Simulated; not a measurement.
# What r²SCAN and CCSD(T) cost for C4H6AlNO

C4H6AlNO has 13 atoms, and is taken here as neutral and with spin multiplicity 1. A run at the CCSD(T)/def2-SVP level (132 basis functions) took 63 s, on 2 threads of an AMD EPYC (Zen 3). Every run below took under five minutes.

Neighbour distances include: Al–O 1.73 Å, Al–C 1.99 Å, C–O 1.36 Å, C–N 1.18 Å. Single points, run with an electronic-structure code. Hardware for each run: 2 threads of an AMD EPYC (Zen 3).

| Method | Basis | Energy (hartree) | Correlation energy (hartree) | Wall time | Notes |
| --- | --- | --- | --- | --- | --- |
| MP2 | def2-TZVPP (312 functions) | −527.47202 | −1.13794 | 31 s | 11 frozen orbitals |
| CCSD(T) | def2-SVP (132 functions) | −526.92788 | −1.00881 | 63 s | 11 frozen orbitals |

No cost ratio is given, since the runs differ in settings.

Another geometry was used too. Neighbour distances include: Al–O 1.65 Å, Al–C 2.02 Å, C–O 1.35 Å, C–N 1.15 Å. Single point, computed with an electronic-structure code. Settings: def2-SVP (132 functions); no search from other starts. r²SCAN-D4 took 5.4 s on 2 threads of an AMD EPYC (Zen 3). Result: energy −527.95880 hartree, HOMO–LUMO gap 4.49 eV.

The CCSD(T)/def2-SVP run was launched with `dft run input.yaml --threads 2 --pin off --max-ram 5220MiB --events-out events.jsonl --progress --plain --runs-dir runs`.

Times are wall-clock times, each measured once on a host shared with other jobs, which makes it rough. The times of the program are those of a development build of December 2026. Unless noted, its times include a search for a lower state from other starts. Results belong to these settings; their convergence is not shown here.
